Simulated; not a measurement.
# CrPt at 2 levels of theory: results, times and hardware

The system is a crystal of composition CrPt. A relaxation of cell and atoms at the r²SCAN level (2 atoms, 18×18×16 k mesh) needed 1.9 min, on 4 threads of an Arm Neoverse V2.

Starting cell: 2 atoms, space group P4/mmm, edges of 2.944, 2.944 and 3.439 Å, angles of 90°, 14.91 Å³ per atom. Relaxations of cell and atoms, computed with an electronic-structure code. Further output: populations. Settings: an 18×18×16 k mesh; spin-polarised.

| Method | Basis | Relaxed volume (Å³/atom) | Gap (eV) | Net moment (μB) | Wall time | Hardware |
| --- | --- | --- | --- | --- | --- | --- |
| PBE | PAW, 420 eV | 13.70 | none | 0.92 | 9.0 min | 1 thread, Arm Neoverse V1 |
| r²SCAN | PAW, 500 eV | 14.83 | none | 3.64 | 1.9 min | 4 threads, Arm Neoverse V2 |

No ratio is drawn from the two times, since the runs differ in hardware and settings.

The r²SCAN run was launched with `dft run input.yaml --threads 4 --pin off --max-ram 8192MiB --backend cpu --events-out ev --progress --plain --runs-dir out`.

Each time is the wall time of a single run on a host shared with other jobs, which makes it rough. The times of the program are those of a development build of December 2026. With spin, its times can include a search for a lower state. Some runs may not have reached the lowest state. Results belong to these settings; their convergence is not shown here.
